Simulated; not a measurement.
# Timings for Ir4: PBE, PBE0 and more

Ir4 has 4 atoms, and is taken here as neutral and with spin multiplicity 3, which need not be its ground state. A run at the PBE0-D4/def2-TZVPD level (172 basis functions) needed 35 s, on 4 threads of an Arm Neoverse V1. Every run below took under a minute.

Neighbour distances: Ir–Ir 2.47 to 2.63 Å. Single points, run with an electronic-structure code. Settings: def2-TZVPD (172 functions); unrestricted; no search from other starts; core potential. Hardware for each run: 4 threads of an Arm Neoverse V1.

| Method | Energy (hartree) | Wall time | Notes |
| --- | --- | --- | --- |
| PBE-D4 | −417.55582 | 26 s | started from an earlier run |
| r²SCAN-D4 | −417.52265 | 50 s | started from an earlier run |
| PBE0-D4 | −417.26328 | 35 s |  |

No ratio to PBE-D4 is drawn for r²SCAN-D4 or PBE0-D4, because of different settings or a start from an earlier run. ⟨S²⟩ of the unrestricted determinant reaches 3.19, against 2.00 for a pure spin state.

The PBE0-D4 run was launched with `dft run in.yaml --threads 4 --pin off --events-out ev --progress --plain --max-ram 3916MiB`.

Each time is the wall time of a single run on a host shared with other jobs, which makes it rough. The program was a development build of December 2026, and later builds may differ in speed. The results hold for the settings shown, and need not be converged.
